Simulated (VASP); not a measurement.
# How long does r²SCAN take for Rh3Pt3?

The system is a slab of composition Rh3Pt3. A run at the r²SCAN level (6 atoms, 11×11×1 k mesh) needed 41 min in VASP, with 1 MPI rank on an Intel Xeon.

Cell: 6 atoms, edges of 2.741, 2.741 and 26.191 Å, angles of 90°, 90° and 120°. Single point with forces and stress, run with VASP 6.6.1. Settings: plane waves to 400 eV with PAW (Pt, Rh_pv); an 11×11×1 k mesh; no spin polarisation. PBE took 2.8 min with 1 MPI rank on an Intel Xeon. Result: no gap, largest force 0.037 eV/Å.

Cell: 6 atoms, edges of 2.741, 2.741 and 26.191 Å, angles of 90°, 90° and 120°. Its atoms' positions may differ from those above. Single point with forces and stress, run with VASP 6.6.1. Settings: plane waves to 440 eV with PAW (Pt, Rh_pv); an 11×11×1 k mesh; no spin polarisation. r²SCAN took 41 min with 1 MPI rank on an Intel Xeon. Result: no gap, largest force 0.192 eV/Å.

The time of r²SCAN includes a first step with PBE, which took 3.8 min.

Each step of the r²SCAN run was launched with `mpirun -np 1 vasp_std > vasp.out`.

Times are wall-clock times, each measured once on a host shared with other jobs, which makes it rough. The results hold for the settings shown, and need not be converged.
